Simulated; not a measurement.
# What PBE and PBE0 cost for B6P4Cl6

B6P4Cl6 has 16 atoms, and is taken here with a charge of +1 and with spin multiplicity 2. A run at the PBE0-D4/def2-SVP level (264 basis functions) took 43 s, on 4 threads of an Arm Neoverse V1, building on an earlier run. Every run below took under a minute.

Neighbour distances: B–Cl 1.72 to 1.75 Å, B–P 1.90 to 1.99 Å. Single points, computed with an electronic-structure code. Settings: def2-SVP (264 functions); unrestricted; no search from other starts; started from an earlier run. Each run used 4 threads of an Arm Neoverse V1.

| Method | Energy (hartree) | Wall time |
| --- | --- | --- |
| PBE-D4 | −4272.40974 | 21 s |
| PBE0-D4 | −4272.75691 | 43 s |

No cost ratio is given, because of a start from an earlier run.

The PBE0-D4 run was launched with `dft run in.yaml --threads 4 --pin off --events-out ev --progress --plain --max-ram 6963MiB`.

Each time is the wall time of a single run on a shared host, where other jobs can slow it. The times of the program are those of a development build of December 2026. Results belong to these settings; their convergence is not shown here.
